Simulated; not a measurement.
# C5H6N2Se: results and run times by method

C5H6N2Se (SMILES CC=Cc1nnc[se]1) has 14 atoms, and is taken here as neutral and with spin multiplicity 1. A run at the r²SCAN-D4/def2-SVP level (160 basis functions) took 2.4 s, on 4 threads of an Arm Neoverse V1. Every run below took under ten seconds.

Neighbour distances include: C–Se 1.89 to 1.94 Å, N–N 1.31 Å, C–N 1.28 to 1.29 Å, C–C 1.33 to 1.49 Å. Single points, computed with an electronic-structure code. Each one ran with 4 threads of an Arm Neoverse V1.
- r²SCAN-D4 (def2-SVP, 160 functions; no search from other starts): 2.4 s; energy −2704.45019 hartree
- HF (STO-3G, 59 functions): 0.30 s; energy −2671.47284 hartree

No cost ratio is given, since the runs differ in settings.

The r²SCAN-D4/def2-SVP run was launched with `dft run input.yaml --threads 4 --pin off --max-ram 7830MiB --events-out events.jsonl --progress --plain --runs-dir runs`.

Times are wall-clock times, each measured once on a host shared with other jobs, which makes it rough. The times of the program are those of a development build of December 2026. Unless noted, its times include a search for a lower state from other starts. The results hold for the settings shown, and need not be converged.
